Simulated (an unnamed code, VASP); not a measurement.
# RbLuS2 at 2 levels of theory: results, times and hardware

The system is a crystal of composition RbLuS2. A relaxation of cell and atoms at the r²SCAN+rVV10 level (8 atoms, 6×6×6 k mesh) needed 68 s in the unnamed code, on 4 threads of an Arm Neoverse V2.

Starting cell: 8 atoms, space group I4_1/amd, edges of 7.249 Å, angles of 132.4°, 132.4° and 69.6°, 25.48 Å³ per atom. Relaxation of cell and atoms, run with the unnamed code. Settings: plane waves to 500 eV with PAW; a 6×6×6 k mesh; no spin polarisation. r²SCAN+rVV10 took 68 s on 4 threads of an Arm Neoverse V2. Result: relaxed volume 25.91 Å³/atom, gap 2.31 eV.

The cell is the same as at the start above. Single point with forces, stress and fields on a grid, run with VASP 6.6.1. Settings: plane waves to 600 eV with PAW (Lu, Rb_sv, S); a 6×6×6 k mesh; no spin polarisation; PBEsol. Result: gap 1.82 eV, pressure 0.2 GPa, largest force 0.022 eV/Å.

The r²SCAN+rVV10 run was launched with `dft run input.yaml --threads 4 --pin off --max-ram 4608MiB --backend cpu --events-out ev --progress --plain --runs-dir out`.

Each time is the wall time of a single run on a host shared with other jobs, which makes it rough. The times of the unnamed code are those of a development build of December 2026. Gaps are read on the k mesh, which can miss the band edges. The results hold for the settings shown, and need not be converged.
